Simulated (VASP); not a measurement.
The cost of calculations on AmP

The system is a periodic cell of composition AmP. A run at the HSE06 level (4 atoms, 6×6×4 k mesh) needed 99 min in VASP, with 8 MPI ranks on an Intel Xeon Platinum 8559C (Emerald Rapids).

Cell: 4 atoms, edges of 3.574, 3.574 and 7.105 Å, angles of 90°, 22.68 Å³ per atom. Single points with forces, stress and populations, run with VASP 6.6.1. Settings: spin-polarised.

Method  Basis                k mesh  Gap (eV)  Pressure (GPa)  Wall time  Hardware                                                 Notes
PBE+U   PAW (Am, P), 500 eV  8×8×4   none      −1.7            7.3 min    1 MPI rank, Intel Xeon Platinum 8375C (Ice Lake)         U = 4 eV on Am
HSE06   PAW (Am, P), 450 eV  6×6×4   none      −5.1            99 min     8 MPI ranks, Intel Xeon Platinum 8559C (Emerald Rapids)

No ratio is drawn from the two times, since the runs differ in hardware and settings. The time of HSE06 includes a first step with PBE, which took 23 s.

Each step of the HSE06 run was launched with:
    mpirun -np 8 vasp_std > vasp.out

Each time is the wall time of a single run on a shared host, where other jobs can slow it. Some runs may not have reached the lowest state. Results belong to these settings; their convergence is not shown here.
